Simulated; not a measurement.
The cost of calculations on Ca2SnN2

The system is a crystal of composition Ca2SnN2. A run at the r²SCAN level (5 atoms, 12×12×12 k mesh) finished in 35 s, on 1 thread of an Intel Xeon at 2.7 GHz.

Cell: 5 atoms, space group I4/mmm, edges of 7.187 Å, angles of 151.3°, 151.3° and 41.1°, 17.10 Å³ per atom. Single points with forces and stress, run with an electronic-structure code. Settings: a 12×12×12 k mesh; no spin polarisation. Hardware for each run: 1 thread of an Intel Xeon at 2.7 GHz.

Method  Basis        Gap (eV)  Pressure (GPa)  Largest force (eV/Å)  Wall time  Notes
PBE     PAW, 420 eV  none      0.0             0.000                 2.3 min    also bands on a path, DOS, Bader charges, populations and fields on a grid
r²SCAN  PAW, 500 eV  none      −1.9            0.198                 35 s

No ratio is drawn from the two times, since the runs differ in settings.

The r²SCAN run was launched with:
    dft run input.yaml --threads 1 --pin off --max-ram 2560MiB --backend cpu --events-out ev --progress --plain --runs-dir out

Each time is the wall time of a single run on a shared host, where other jobs can slow it. The program was a development build of December 2026, and later builds may differ in speed. Results belong to these settings; their convergence is not shown here.
